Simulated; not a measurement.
HfNbN2 at 3 levels of theory: results, times and hardware

The system is a crystal of composition HfNbN2. A run at the r²SCAN level (4 atoms, 14×14×10 k mesh) took 1.8 min, on 1 thread of an Intel Xeon Platinum 8259CL (Cascade Lake). Every run below took under five minutes.

Cell: 4 atoms, space group P4/mmm, edges of 3.170, 3.170 and 4.492 Å, angles of 90°, 11.29 Å³ per atom. Single points with forces, stress and populations, computed with an electronic-structure code. Each one ran with 1 thread of an Intel Xeon Platinum 8259CL (Cascade Lake).

Method  Basis        k mesh    Gap (eV)  Pressure (GPa)  Wall time  Notes
PBE     PAW, 420 eV  6×6×4     none      0.1             8.0 s      spin-polarised
PBEsol  PAW, 420 eV  14×14×10  none      −8.6            79 s       no spin polarisation; also bands on a path, DOS, Bader charges and fields on a grid
r²SCAN  PAW, 500 eV  14×14×10  none      −3.1            1.8 min    no spin polarisation; also bands on a path, DOS, Bader charges and fields on a grid

No ratio to PBE is drawn for r²SCAN, since the runs differ in settings.

The r²SCAN run was launched with:
    dft run input.yaml --threads 1 --pin off --max-ram 3072MiB --backend cpu --events-out ev --progress --plain --runs-dir out

Each time is the wall time of a single run on a shared host, where other jobs can slow it. The program was a development build of December 2026, and later builds may differ in speed. The results hold for the settings shown, and need not be converged.
